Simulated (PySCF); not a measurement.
# What BP86 and B3LYP cost for BiOF

BiOF has 3 atoms, and is taken here as neutral and with spin multiplicity 1. A run at the B3LYP level (54 basis functions) needed 1.0 s in PySCF, on 2 threads of an Arm Neoverse V1, building on an earlier run. Every run below took under ten seconds.

Neighbour distances: Bi–F 2.04 Å, Bi–O 1.91 Å. Single points with forces, computed with PySCF 2.14.0. Settings: Bi def2-SVP with ECP60, O def2-SVP, F def2-SVP (54 functions); density fitting; started from an earlier run. Hardware for each run: 2 threads of an Arm Neoverse V1.

| Method | Energy (hartree) | HOMO–LUMO gap (eV) | Dipole (D) | Wall time |
| --- | --- | --- | --- | --- |
| BP86 | −389.69680 | 2.33 | 4.39 | 1.2 s |
| B3LYP | −389.59758 | 4.03 | 4.81 | 1.0 s |

No cost ratio is given, because of a start from an earlier run.

The B3LYP run was launched with `OMP_NUM_THREADS=2 python run.py`.

Each time is the wall time of a single run on a host shared with other jobs, which makes it rough. The results hold for the settings shown, and need not be converged.
